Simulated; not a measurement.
# What PBE and HSE06 cost for Be3ZnSe4

The system is a crystal of composition Be3ZnSe4. A run at the HSE06 level (8 atoms, 6×6×4 k mesh) finished in 10 min, on 4 threads of an Intel Xeon Platinum 8488C (Sapphire Rapids).

Starting cell: 8 atoms, space group Cm, edges of 3.742, 6.482 and 6.482 Å, angles of 99.6°, 90° and 106.8°, 18.53 Å³ per atom. Relaxations of cell and atoms, computed with an electronic-structure code. Settings: a 6×6×4 k mesh; no spin polarisation. Each run used 4 threads of an Intel Xeon 6975P-C (Granite Rapids).
- PBE (plane waves to 420 eV with PAW): 23 s; relaxed volume 18.79 Å³/atom, gap 2.54 eV
- PBEsol (plane waves to 420 eV with PAW): 21 s; relaxed volume 18.15 Å³/atom, gap 2.35 eV
- r²SCAN (plane waves to 500 eV with PAW): 41 s; relaxed volume 18.51 Å³/atom, gap 2.98 eV

No ratio to PBE is drawn for r²SCAN, since the runs differ in settings.

Another cell: 8 atoms, space group Cm, edges of 3.709, 6.432 and 6.455 Å, angles of 99.4°, 90° and 106.8°, 18.16 Å³ per atom. Single points with forces, stress and bands on a path, computed with an electronic-structure code. Settings: plane waves to 420 eV with PAW; no spin polarisation.
- PBEsol (8×8×4 mesh): 12 s on 4 threads of an Intel Xeon 6975P-C (Granite Rapids); gap 2.35 eV, pressure 0.0 GPa, largest force 0.001 eV/Å
- HSE06 (6×6×4 mesh): 10 min on 4 threads of an Intel Xeon Platinum 8488C (Sapphire Rapids); gap 3.33 eV, pressure 1.4 GPa, largest force 0.136 eV/Å

No ratio is drawn from the two times, since the runs differ in hardware and settings.

The HSE06 run was launched with `dft run input.yaml --threads 4 --pin off --max-ram 10240MiB --backend cpu --events-out ev --progress --plain --runs-dir out`.

Times are wall-clock times, each measured once on a shared host, where other jobs can slow it. The program was a development build of December 2026, and later builds may differ in speed. Gaps are read on the k mesh, which can miss the band edges. The results hold for the settings shown, and need not be converged.
